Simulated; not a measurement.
# Timings for C2H4ClSi: PBE, CCSD(T) and more

C2H4ClSi has 8 atoms, and is taken here with a charge of +1 and with spin multiplicity 1. A run at the CCSD(T)/def2-TZVPP level (202 basis functions) took 59 s, on 2 threads of an Arm Neoverse V1. Every run below took under five minutes.

Neighbour distances include: Si–Cl 2.32 Å, Si–C 1.77 Å, C–C 1.21 Å, Cl–H 1.30 Å. Single points, computed with an electronic-structure code. Settings: def2-TZVPP (202 functions). Each one ran with 2 threads of an Arm Neoverse V1.

| Method | Energy (hartree) | Correlation energy (hartree) | HOMO–LUMO gap (eV) | Wall time | Notes |
| --- | --- | --- | --- | --- | --- |
| PBE-D4 | −827.56786 | – | – | 2.1 s |  |
| r²SCAN-D4 | −827.90149 | – | – | 4.7 s |  |
| B3LYP-D4 | −828.05749 | – | – | 3.4 s |  |
| PBE0-D4 | −827.63681 | – | 6.51 | 3.2 s |  |
| ωB97M-V | −827.92808 | – | – | 9.0 s |  |
| CCSD(T) | −826.90280 | −0.67826 | – | 59 s | 12 frozen orbitals |

On like hardware and at like settings, r²SCAN-D4 took about 2.2 times as long as PBE-D4, ωB97M-V about 4.3 times and CCSD(T) about 28 times.

The CCSD(T) run was launched with `dft run in.yaml --threads 2 --pin off --events-out ev --progress --plain --max-ram 4352MiB`.

Times are wall-clock times, each measured once on a host shared with other jobs, which makes it rough. The program was a development build of December 2026, and later builds may differ in speed. Unless noted, its times include a search for a lower state from other starts. The results hold for the settings shown, and need not be converged.
